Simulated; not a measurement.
# Timings for Ge2H4F2: LDA, CCSD(T) and more

Ge2H4F2 (SMILES [F][GeH]([F])[GeH3]) has 8 atoms, and is taken here as neutral and with spin multiplicity 1. A run at the CCSD(T)/def2-TZVPP level (214 basis functions) finished in 14 s, on one NVIDIA H100 GPU and 2 threads of an AMD EPYC 7R13 (Zen 3). Every run below took under a minute.

Neighbour distances: Ge–Ge 2.42 Å, Ge–F 1.73 Å, Ge–H 1.53 to 1.54 Å. Single points, run with an electronic-structure code.

| Method | Basis | Energy (hartree) | Correlation energy (hartree) | HOMO–LUMO gap (eV) | Dipole (D) | Wall time | Hardware | Notes |
| --- | --- | --- | --- | --- | --- | --- | --- | --- |
| LDA | def2-TZVPP (214 functions) | −4348.65055 | – | 6.06 | – | 1.8 s | 2 threads, AMD EPYC 7R13 (Zen 3) |  |
| revPBE-D4 | def2-TZVPP (214 functions) | −4355.88967 | – | 6.25 | – | 2.7 s | 2 threads, AMD EPYC 7R13 (Zen 3) |  |
| B97M-V | def2-TZVPP (214 functions) | −4355.42361 | – | 6.76 | – | 10 s | 2 threads, AMD EPYC 7R13 (Zen 3) |  |
| r²SCAN-D4 | def2-TZVPP (214 functions) | −4356.17133 | – | 6.76 | 2.97 | 6.0 s | 2 threads, AMD EPYC 7R13 (Zen 3) | also forces |
| BHLYP-D4 | def2-TZVPP (214 functions) | −4356.16291 | – | 10.30 | – | 4.8 s | 2 threads, AMD EPYC 7R13 (Zen 3) |  |
| HSE06-D4 | def2-TZVPP (214 functions) | −4355.54803 | – | 7.51 | – | 5.0 s | 2 threads, AMD EPYC 7R13 (Zen 3) |  |
| PBE0-D4 | def2-TZVPP (214 functions) | −4355.55563 | – | 8.28 | – | 4.5 s | 2 threads, AMD EPYC 7R13 (Zen 3) |  |
| B2PLYP | def2-TZVPP (214 functions) | −4355.42595 | – | – | – | 7.5 s | 2 threads, AMD EPYC 7R13 (Zen 3) | 20 frozen orbitals |
| MP2 | def2-TZVPD (224 functions) | −4353.13013 | −1.01274 | – | – | 18 s | 2 threads, AMD EPYC 7R13 (Zen 3) | 20 frozen orbitals; also forces |
| RPA@PBE | def2-TZVPP (214 functions) | −4353.59383 | −1.56757 | – | – | 6.0 s | 2 threads, AMD EPYC 7R13 (Zen 3) | 20 frozen orbitals |
| CCSD(T) | def2-TZVPP (214 functions) | −4353.17718 | −1.06216 | – | – | 14 s | 1 × NVIDIA H100 + 2 threads, AMD EPYC 7R13 (Zen 3) | 20 frozen orbitals |

With matching settings and hardware, PBE0-D4/def2-TZVPP took about 2.5 times as long as LDA/def2-TZVPP, B2PLYP/def2-TZVPP about 4.3 times and RPA@PBE/def2-TZVPP about 3.4 times. No ratio to LDA/def2-TZVPP is drawn for r²SCAN-D4/def2-TZVPP, MP2/def2-TZVPD or CCSD(T)/def2-TZVPP, since the runs differ in hardware or settings.

The CCSD(T)/def2-TZVPP run was launched with `dft run in.yaml --threads 2 --pin off --events-out ev --progress --plain --max-ram 32768MiB --backend cuda --devices 0, --max-vram 18GiB`.

Times are wall-clock times, each measured once on a shared host, where other jobs can slow it. Other jobs may have used the GPU too. The times of the program are those of a development build of December 2026. Unless noted, its times include a search for a lower state from other starts. Results belong to these settings; their convergence is not shown here.
